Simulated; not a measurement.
# C2H5ClO2Si at 8 levels of theory: results, times and hardware

C2H5ClO2Si (SMILES CO[Si]1(Cl)CO1) has 11 atoms, and is taken here as neutral and with spin multiplicity 1. A run at the CCSD(T)/def2-TZVPP level (278 basis functions) finished in 6.2 min, on 4 threads of an Arm Neoverse V1. Every run below took under ten minutes.

Neighbour distances include: Si–Cl 2.03 Å, Si–O 1.61 to 1.63 Å, Si–C 1.78 Å, C–O 1.41 to 1.52 Å. Single points, run with an electronic-structure code. Hardware for each run: 4 threads of an Arm Neoverse V1.

| Method | Basis | Energy (hartree) | Correlation energy (hartree) | HOMO–LUMO gap (eV) | Dipole (D) | Wall time | Notes |
| --- | --- | --- | --- | --- | --- | --- | --- |
| PBE-D4 | def2-TZVPP (278 functions) | −978.96738 | – | 5.56 | 2.13 | 3.6 s | also forces |
| r²SCAN-D4 | def2-TZVPP (278 functions) | −979.38806 | – | 6.24 | 2.22 | 7.5 s | also forces |
| PBE0-D4 | def2-TZVPP (278 functions) | −979.03860 | – | 7.96 | – | 4.8 s |  |
| ωB97M-V | def2-TZVPP (278 functions) | −979.44083 | – | 12.12 | 2.34 | 17 s | also forces |
| ωB97X-V | def2-TZVPP (278 functions) | −979.37335 | – | 12.55 | – | 11 s |  |
| B2PLYP | def2-TZVPP (278 functions) | −979.14367 | – | – | – | 8.5 s | 14 frozen orbitals |
| MP2 | def2-QZVPP (518 functions) | −978.23315 | −1.19690 | – | – | 35 s | 14 frozen orbitals |
| CCSD(T) | def2-TZVPP (278 functions) | −978.19854 | −1.19560 | – | – | 6.2 min | 14 frozen orbitals |

With matching settings and hardware, r²SCAN-D4/def2-TZVPP took about 2.1 times as long as PBE-D4/def2-TZVPP, and ωB97M-V/def2-TZVPP about 4.8 times. No ratio to PBE-D4/def2-TZVPP is drawn for the other higher levels, since the runs differ in settings.

The CCSD(T)/def2-TZVPP run was launched with `dft run in.yaml --threads 4 --pin off --events-out ev --progress --plain --max-ram 10444MiB`.

Times are wall-clock times, each measured once on a shared host, where other jobs can slow it. The times of the program are those of a development build of December 2026. Unless noted, its times include a search for a lower state from other starts. The results hold for the settings shown, and need not be converged.
